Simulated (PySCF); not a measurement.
# The cost of calculations on C6H4FO

C6H4FO (SMILES Oc1[c-]ccc(F)c1) has 12 atoms, and is taken here with a charge of −1 and with spin multiplicity 1. An NMR calculation at the PBE0/pcSseg-1 level (156 basis functions) took 11 s in PySCF, on 1 thread of an AMD EPYC 7B13 (Zen 3). Every run below took under a minute.

Neighbour distances include: C–F 1.37 Å, C–O 1.37 Å, C–C 1.38 to 1.41 Å, O–H 0.97 Å. NMR calculation, run with PySCF 2.14.0 (with in-house routines). Settings: pcSseg-1 (156 functions); density fitting. PBE0 took 11 s on 1 thread of an AMD EPYC 7B13 (Zen 3). Result: mean C shielding 38.3 ppm, mean H shielding 25.30 ppm, HOMO–LUMO gap 5.04 eV.

The geometry is the same as above. Single point, run with PySCF 2.14.0 (with in-house routines). Settings: ma-def2-TZVP (304 functions); density fitting. ωB97X-D3(BJ) took 20 s on 1 thread of an AMD EPYC 7B13 (Zen 3). Result: energy −406.36716 hartree, HOMO–LUMO gap 6.98 eV.

Times are wall-clock times, each measured once on a host shared with other jobs, which makes it rough. The results hold for the settings shown, and need not be converged.
